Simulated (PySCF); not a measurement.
Timings for C2H4BF3O2: PBE, PBE0 and more

C2H4BF3O2 (SMILES BOC(F)OC(F)F) has 12 atoms, and is taken here as neutral and with spin multiplicity 1. An NMR calculation at the PBE0/pcSseg-1 level (156 basis functions) finished in 14 s in PySCF, on 1 thread of an Arm Neoverse V2.

Neighbour distances include: C–F 1.33 to 1.37 Å, C–O 1.35 to 1.39 Å, B–O 1.34 Å, C–H 1.10 to 1.11 Å. NMR calculations, run with PySCF 2.14.0 (with in-house routines). Settings: pcSseg-1 (156 functions); density fitting. Each one ran with 1 thread of an Arm Neoverse V2.

Method  Mean C shielding (ppm)  Mean H shielding (ppm)  HOMO–LUMO gap (eV)  Wall time  Notes
OPBE    66.4                    25.49                   6.06                11 s       continuum solvent, benzene
PBE     55.3                    25.43                   5.94                12 s       continuum solvent, benzene; also field gradients
PBE0    64.5                    25.73                   8.52                14 s       also field gradients

No ratio to PBE is drawn for PBE0, since the runs differ in settings.

Each time is the wall time of a single run on a shared host, where other jobs can slow it. The results hold for the settings shown, and need not be converged.
